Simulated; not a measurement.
# The cost of calculations on SrTl2Te2

The system is a crystal of composition SrTl2Te2. A run at the HSE06 level (5 atoms, 6×6×2 k mesh) finished in 2.1 min, on 1 thread of an AMD EPYC 9R45 (Zen 5).

Cell: 5 atoms, space group P-3m1, edges of 4.733, 4.733 and 10.345 Å, angles of 90°, 90° and 120°, 40.14 Å³ per atom. Single points, computed with an electronic-structure code. Settings: no spin polarisation. Hardware for each run: 1 thread of an AMD EPYC 9R45 (Zen 5).

| Method | Basis | k mesh | Gap (eV) | Pressure (GPa) | Largest force (eV/Å) | Wall time | Notes |
| --- | --- | --- | --- | --- | --- | --- | --- |
| PBE | PAW, 420 eV | 6×6×4 | 1.17 | 0.0 | 0.007 | 42 s | also forces, stress, bands on a path, DOS, Bader charges and populations |
| r²SCAN | PAW, 500 eV | 6×6×4 | 1.38 | – | – | 13 s | started from an earlier run; also analysis of states |
| HSE06 | PAW, 420 eV | 6×6×2 | 1.60 | −0.4 | 0.073 | 2.1 min | also forces, stress, DOS, populations and fields on a grid |

No ratio to PBE is drawn for r²SCAN or HSE06, since the runs differ in settings.

The HSE06 run was launched with `dft run input.yaml --threads 1 --pin off --max-ram 2560MiB --backend cpu --events-out ev --progress --plain --runs-dir out`.

Times are wall-clock times, each measured once on a shared host, where other jobs can slow it. The times of the program are those of a development build of December 2026. Gaps are read on the k mesh, which can miss the band edges. The results hold for the settings shown, and need not be converged.
